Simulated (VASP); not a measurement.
# What PBE and r²SCAN cost for Ge3Sb

The system is a crystal of composition Ge3Sb. A run at the r²SCAN level (4 atoms, 4×4×4 shifted k mesh) finished in 30 s in VASP, with 1 MPI rank on an Intel Xeon 6975P-C (Granite Rapids). Every run below took under a minute.

Cell: 4 atoms, space group Pm-3m, edges of 4.428 Å, angles of 90°, 21.71 Å³ per atom. Single points, computed with VASP 6.6.1. Settings: no spin polarisation.
- PBE (plane waves to 500 eV with PAW (Ge_d_GW, Sb_d_GW); 3×3×3 mesh; also fields on a grid): 14 s with 1 MPI rank on an Intel Xeon 6975P-C (Granite Rapids); no gap, pressure 0.0 GPa
- PBEsol (plane waves to 520 eV with PAW (Ge_d, Sb); 5×5×5 mesh): 43 s with 1 MPI rank on an Intel Xeon Platinum 8259CL (Cascade Lake); no gap, pressure −2.9 GPa
- r²SCAN (plane waves to 520 eV with PAW (Ge_d, Sb); 4×4×4 shifted mesh; also fields on a grid): 30 s with 1 MPI rank on an Intel Xeon 6975P-C (Granite Rapids); no gap, pressure 0.1 GPa

No ratio to PBE is drawn for r²SCAN, since the runs differ in settings. The time of r²SCAN includes a first step with PBE, which took 6.0 s. A busy host probably lengthened the run of r²SCAN.

Each step of the r²SCAN run was launched with `mpirun -np 1 vasp_std > vasp.out`.

Times are wall-clock times, each measured once on a host shared with other jobs, which makes it rough. The 3×3×3 mesh is coarse, and a denser one would cost more. The results hold for the settings shown, and need not be converged.
